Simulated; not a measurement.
# The cost of calculations on C6H7P

C6H7P (SMILES Cc1cccpc1) has 14 atoms, and is taken here as neutral and with spin multiplicity 3, which need not be its ground state. A run at the PBE0/def2-SVPD level (200 basis functions) needed 44 s, on 2 threads of an Intel Xeon at 2.7 GHz. Every run below took under a minute.

Neighbour distances: C–P 1.75 Å, C–C 1.40 to 1.51 Å, C–H 1.10 to 1.11 Å. Single point, run with an electronic-structure code. Settings: def2-SVPD (200 functions); unrestricted. PBE0 took 44 s on 2 threads of an Intel Xeon at 2.7 GHz. Result: energy −573.40696 hartree.

Another geometry was used too. Neighbour distances: C–P 1.73 Å, C–C 1.38 to 1.50 Å, C–H 1.08 to 1.09 Å. Single point, run with an electronic-structure code. Settings: def2-SVP (137 functions); unrestricted; no search from other starts. r²SCAN-D4 took 8.4 s on 2 threads of an Intel Xeon at 2.7 GHz. Result: energy −573.63615 hartree.

The PBE0/def2-SVPD run was launched with `dft run input.yaml --threads 2 --pin off --max-ram 5220MiB --events-out events.jsonl --progress --plain --runs-dir runs`.

Times are wall-clock times, each measured once on a host shared with other jobs, which makes it rough. The program was a development build of December 2026, and later builds may differ in speed. Unless noted, its times include a search for a lower state from other starts. Results belong to these settings; their convergence is not shown here.
